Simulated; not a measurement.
# What BLYP and CCSD(T) cost for CH5AlBF

CH5AlBF (SMILES C[B](F)[AlH2]) has 9 atoms, and is taken here as neutral and with spin multiplicity 1. A run at the CCSD(T)/def2-TZVPP level (205 basis functions) took 73 s, on 2 threads of an Arm Neoverse V1.

Neighbour distances include: Al–B 2.17 Å, B–F 1.34 Å, B–C 1.56 Å, Al–H 1.59 Å. Single points, run with an electronic-structure code. Each run used 2 threads of an Arm Neoverse V1.

| Method | Basis | Energy (hartree) | Correlation energy (hartree) | HOMO–LUMO gap (eV) | Dipole (D) | Wall time | Notes |
| --- | --- | --- | --- | --- | --- | --- | --- |
| BLYP-D4 | def2-TZVPP (205 functions) | −408.30022 | – | 3.43 | – | 2.4 s |  |
| revPBE-D4 | def2-TZVPP (205 functions) | −408.23889 | – | 3.48 | – | 2.2 s |  |
| B97M-V | def2-TZVPP (205 functions) | −408.25536 | – | 3.79 | – | 11 s |  |
| r²SCAN-D4 | def2-TZVPP (205 functions) | −408.21806 | – | 3.95 | 1.28 | 6.0 s | also forces |
| HSE06-D4 | def2-TZVPP (205 functions) | −408.02145 | – | 4.63 | – | 3.4 s |  |
| PBE0-D4 | def2-TZVPP (205 functions) | −408.03657 | – | 5.40 | – | 3.3 s |  |
| r²SCANh-D4 | def2-TZVPP (205 functions) | −408.20933 | – | 4.66 | – | 6.0 s |  |
| PBE-QIDH | def2-TZVPP (205 functions) | −407.92181 | – | – | – | 6.0 s | 8 frozen orbitals |
| MP2 | def2-QZVPP (391 functions) | −407.58653 | −0.64770 | – | – | 20 s | 8 frozen orbitals |
| RPA@PBE | def2-TZVPP (205 functions) | −407.90205 | −1.02509 | – | – | 5.5 s | 8 frozen orbitals |
| CCSD(T) | def2-TZVPP (205 functions) | −407.58528 | −0.66100 | – | – | 73 s | 8 frozen orbitals |

On like hardware and at like settings, PBE-QIDH/def2-TZVPP took about 2.5 times as long as BLYP-D4/def2-TZVPP, RPA@PBE/def2-TZVPP about 2.3 times and CCSD(T)/def2-TZVPP about 31 times. No ratio to BLYP-D4/def2-TZVPP is drawn for r²SCAN-D4/def2-TZVPP or MP2/def2-QZVPP, since the runs differ in settings.

The CCSD(T)/def2-TZVPP run was launched with `dft run in.yaml --threads 2 --pin off --events-out ev --progress --plain --max-ram 4352MiB`.

Times are wall-clock times, each measured once on a shared host, where other jobs can slow it. The program was a development build of December 2026, and later builds may differ in speed. Unless noted, its times include a search for a lower state from other starts. The results hold for the settings shown, and need not be converged.
